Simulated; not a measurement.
# What PBE and CCSDT(Q) cost for AuH

AuH has 2 atoms, and is taken here with a charge of +1 and with spin multiplicity 4, which need not be its ground state. A run at the CCSDT(Q)/def2-TZVPP level (70 basis functions) finished in 30 s, on one NVIDIA H100 GPU and 2 threads of an AMD EPYC 7R13 (Zen 3). Every run below took under a minute.

Neighbour distances: Au–H 1.71 Å. Single points, computed with an electronic-structure code. Settings: def2-TZVPP (70 functions); unrestricted; core potential.

| Method | Energy (hartree) | Correlation energy (hartree) | Wall time | Hardware | Notes |
| --- | --- | --- | --- | --- | --- |
| PBE | −135.78176 | – | 4.8 s | 1 thread, AMD EPYC 7R13 (Zen 3) |  |
| r²SCAN | −135.80984 | – | 11 s | 1 thread, AMD EPYC 7R13 (Zen 3) | also forces |
| HF | −134.87839 | – | 1.4 s | 1 thread, AMD EPYC 7R13 (Zen 3) |  |
| B3LYP | −135.79895 | – | 2.6 s | 1 thread, AMD EPYC 7R13 (Zen 3) |  |
| PBE0 | −135.74530 | – | 2.6 s | 1 thread, AMD EPYC 7R13 (Zen 3) | also forces |
| ωB97M-V | −135.65301 | – | 12 s | 1 thread, AMD EPYC 7R13 (Zen 3) | also forces |
| B2PLYP | −135.54007 | – | 4.7 s | 1 thread, AMD EPYC 7R13 (Zen 3) | 4 frozen orbitals |
| RPA@PBE | −135.31437 | −0.45431 | 8.0 s | 1 thread, AMD EPYC 7R13 (Zen 3) | 4 frozen orbitals |
| CCSD(T) | −135.18407 | −0.30568 | 21 s | 1 thread, AMD EPYC 7R13 (Zen 3) | 4 frozen orbitals; also forces |
| CCSDT(Q) | −135.18390 | −0.30550 | 30 s | 1 × NVIDIA H100 + 2 threads, AMD EPYC 7R13 (Zen 3) | 4 frozen orbitals |

No ratio to PBE is drawn for the higher levels, because of different hardware or settings or searches for a lower state. CCSDT(Q) lies 0.17 millihartree above CCSD(T).

The CCSDT(Q) run was launched with `dft run in.yaml --threads 2 --pin off --events-out ev --progress --plain --max-ram 16896MiB --backend cuda --devices 0, --max-vram 18GiB`.

Times are wall-clock times, each measured once on a host shared with other jobs, which makes it rough. Other jobs may have used the GPU too. The program was a development build of December 2026, and later builds may differ in speed. Unless noted, its times include a search for a lower state from other starts. The results hold for the settings shown, and need not be converged.
